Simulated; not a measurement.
# C4H11NSi at 11 levels of theory: results, times and hardware

C4H11NSi (SMILES C=C[SiH](N)CC) has 17 atoms, and is taken here as neutral and with spin multiplicity 1. A run at the CCSD(T)/def2-TZVPP level (351 basis functions) finished in 7.0 s, on one NVIDIA H100 GPU and 2 threads of an AMD EPYC 7R13 (Zen 3). Every run below took under ten seconds.

Neighbour distances include: Si–N 1.72 Å, Si–C 1.87 Å, C–C 1.33 to 1.53 Å, Si–H 1.49 Å. Single points, run with an electronic-structure code. Each one ran with one NVIDIA H100 GPU and 2 threads of an AMD EPYC 7R13 (Zen 3).

| Method | Basis | Energy (hartree) | Correlation energy (hartree) | HOMO–LUMO gap (eV) | Dipole (D) | Wall time | Notes |
| --- | --- | --- | --- | --- | --- | --- | --- |
| LDA | def2-TZVPP (351 functions) | −500.27538 | – | 4.54 | – | 2.8 s |  |
| revPBE-D4 | def2-TZVPP (351 functions) | −503.31344 | – | 4.65 | – | 2.3 s |  |
| B97M-V | def2-TZVPP (351 functions) | −503.32693 | – | 5.24 | – | 3.5 s |  |
| r²SCAN-D4 | def2-TZVPP (351 functions) | −503.24870 | – | 5.12 | 1.09 | 3.3 s | also forces |
| HSE06-D4 | def2-TZVPP (351 functions) | −503.00898 | – | 6.23 | – | 2.6 s |  |
| LC-ωPBE | def2-TZVPP (351 functions) | −503.17772 | – | 12.11 | – | 2.7 s |  |
| PBE0-D4 | def2-TZVPP (351 functions) | −503.02943 | – | 7.01 | – | 2.3 s |  |
| PBE-QIDH | def2-TZVPP (351 functions) | −502.90549 | – | – | – | 3.0 s | 10 frozen orbitals |
| MP2 | def2-QZVPP (685 functions) | −502.48032 | −1.08433 | – | – | 4.8 s | 10 frozen orbitals |
| RPA@PBE | def2-TZVPP (351 functions) | −503.03091 | −1.71635 | – | – | 4.1 s | 10 frozen orbitals |
| CCSD(T) | def2-TZVPP (351 functions) | −502.50074 | −1.12402 | – | – | 7.0 s | 10 frozen orbitals |

No ratio to LDA/def2-TZVPP is drawn for the higher levels, because of different settings or a GPU on a shared host.

The CCSD(T)/def2-TZVPP run was launched with `dft run in.yaml --threads 2 --pin off --events-out ev --progress --plain --max-ram 20480MiB --backend cuda --devices 0, --max-vram 18GiB`.

Times are wall-clock times, each measured once on a host shared with other jobs, which makes it rough. Other jobs may have used the GPU too. The times of the program are those of a development build of December 2026. Unless noted, its times include a search for a lower state from other starts. The results hold for the settings shown, and need not be converged.
